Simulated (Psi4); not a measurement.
What TPSSh and MP3 cost for PHF3

PHF3 has 5 atoms, and is taken here with a charge of +2 and with spin multiplicity 2. A run at the MP3/def2-SVPD level (101 basis functions) took 16 s in Psi4, on 1 thread of an AMD EPYC 9R45 (Zen 5). Every run below took under five minutes.

Neighbour distances: P–F 1.52 Å, P–H 1.37 Å. Single points, computed with Psi4 1.11. Settings: def2-SVPD (101 functions); unrestricted. Each run used 1 thread of an AMD EPYC 9R45 (Zen 5).

Method      Energy (hartree)  Correlation energy (hartree)  Wall time  Notes
TPSSh       −640.06736        –                             77 s       also forces
DSD-PBEP86  −639.25600        –                             26 s       8 frozen orbitals; density fitting for correlation
MP3         −638.86769        −0.69860                      16 s       8 frozen orbitals

No ratio to TPSSh is drawn for DSD-PBEP86 or MP3, since the runs differ in settings.

The MP3 run was launched with:
    python run.py

Each time is the wall time of a single run on a host shared with other jobs, which makes it rough. The results hold for the settings shown, and need not be converged.
